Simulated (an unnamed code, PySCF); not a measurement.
# How long does CCSD(T) take for C6H9NO?

C6H9NO (SMILES CC(C)c1cocn1) has 17 atoms, and is taken here as neutral and with spin multiplicity 1. A run at the CCSD(T)/def2-SVP level (157 basis functions) took 60 s in the unnamed code, on 4 threads of an Arm Neoverse V1. Every run below took under five minutes.

Neighbour distances: C–O 1.35 to 1.37 Å, C–N 1.29 to 1.39 Å, C–C 1.36 to 1.54 Å, C–H 1.09 to 1.10 Å. Single points, run with the unnamed code. Each one ran with 4 threads of an Arm Neoverse V1.

| Method | Basis | Energy (hartree) | Correlation energy (hartree) | Wall time | Notes |
| --- | --- | --- | --- | --- | --- |
| MP2 | def2-TZVPP (374 functions) | −363.30575 | −1.42638 | 14 s | 8 frozen orbitals |
| CCSD(T) | def2-SVP (157 functions) | −362.74037 | −1.26806 | 60 s | 8 frozen orbitals |

No cost ratio is given, since the runs differ in settings.

Another geometry was used too. Neighbour distances: C–O 1.34 to 1.35 Å, C–N 1.29 to 1.37 Å, C–C 1.36 to 1.53 Å, C–H 1.07 to 1.10 Å. NMR calculation with field gradients, run with PySCF 2.14.0 (with in-house routines). Settings: pcSseg-1 (181 functions); density fitting; PBE0. Result: mean C shielding 98.5 ppm, mean H shielding 28.77 ppm, HOMO–LUMO gap 7.05 eV.

Another geometry was used too. Neighbour distances: C–O 1.34 to 1.35 Å, C–N 1.29 to 1.37 Å, C–C 1.36 to 1.53 Å, C–H 1.07 to 1.09 Å. Single point, computed with the unnamed code. Settings: def2-SVP (157 functions); no search from other starts. r²SCAN-D4 took 2.4 s on 4 threads of an Arm Neoverse V1. Result: energy −363.54186 hartree.

The CCSD(T)/def2-SVP run was launched with `dft run input.yaml --threads 4 --pin off --max-ram 7830MiB --events-out events.jsonl --progress --plain --runs-dir runs`.

Each time is the wall time of a single run on a host shared with other jobs, which makes it rough. The unnamed code was a development build of December 2026, and later builds may differ in speed. Unless noted, its times include a search for a lower state from other starts. The results hold for the settings shown, and need not be converged.
